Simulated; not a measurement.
# How long does HSE06 take for Sr8Hf8HO23?

The system is a supercell of composition Sr8Hf8HO23. A run at the HSE06 level (40 atoms, 1×1×1 shifted k mesh) took 25 s, on one NVIDIA GB300 GPU and 8 threads of an Arm Neoverse V2. Every run below took under a minute.

Cell: 40 atoms, edges of 8.211 Å, angles of 90°, 13.84 Å³ per atom. Single point with forces, populations and analysis of states, computed with an electronic-structure code. Settings: plane waves to 420 eV with PAW; a 1×1×1 shifted k mesh; spin-polarised; symmetry off. HSE06 took 25 s on one NVIDIA GB300 GPU and 8 threads of an Arm Neoverse V2. Result: gap 0.92 eV, largest force 0.304 eV/Å, net moment 1.00 μB.

At one k point in this cell, the results of HSE06 may be off.

Starting cell: 40 atoms, edges of 8.211 Å, angles of 90°, 13.84 Å³ per atom. Its atoms' positions may differ from those above. Relaxation of the atoms, run with an electronic-structure code. Further output: populations. Settings: plane waves to 420 eV with PAW; a 1×1×1 shifted k mesh; spin-polarised; symmetry off. PBEsol took 20 s on one NVIDIA GB300 GPU and 8 threads of an Arm Neoverse V2. Result: gap 0.26 eV, net moment 1.00 μB.

The HSE06 run was launched with `dft run in.yaml --threads 8 --pin off --max-ram 118750MiB --runs-dir r --events-out ev --progress --plain --backend cuda --devices 0,`.

Each time is the wall time of a single run on a host shared with other jobs, which makes it rough. Other jobs may have used the GPU too. The program was a development build of December 2026, and later builds may differ in speed. With spin, its times can include a search for a lower state. Gaps lie between the cell's highest filled and lowest empty level on the k mesh. The 1×1×1 mesh is coarse, and a denser one would cost more. The results hold for the settings shown, and need not be converged.
